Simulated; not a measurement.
# C5H14Si at 3 levels of theory: results, times and hardware

C5H14Si has 20 atoms, and is taken here as neutral and with spin multiplicity 3, which need not be its ground state. A run at the PBE0-D4/def2-TZVP level (276 basis functions) finished in 14 s, on one NVIDIA H100 GPU and 2 threads of an AMD EPYC 7R13 (Zen 3).

Neighbour distances: Si–C 1.90 to 1.91 Å, C–C 1.54 Å, C–H 1.11 Å. Single points, computed with an electronic-structure code. Settings: def2-TZVP (276 functions); unrestricted; no search from other starts. Hardware for each run: one NVIDIA H100 GPU and 2 threads of an AMD EPYC 7R13 (Zen 3).

| Method | Energy (hartree) | Wall time | Notes |
| --- | --- | --- | --- |
| PBE-D4 | −487.89371 | 10 s | started from an earlier run |
| r²SCAN-D4 | −488.16055 | 12 s | started from an earlier run |
| PBE0-D4 | −487.94474 | 14 s |  |

No ratio to PBE-D4 is drawn for r²SCAN-D4 or PBE0-D4, because of different settings or a start from an earlier run.

The PBE0-D4 run was launched with `dft run in.yaml --threads 2 --pin off --events-out ev --progress --plain --max-ram 32768MiB --backend cuda --devices 0, --max-vram 18GiB`.

Each time is the wall time of a single run on a shared host, where other jobs can slow it. Other jobs may have used the GPU too. The program was a development build of December 2026, and later builds may differ in speed. The results hold for the settings shown, and need not be converged.
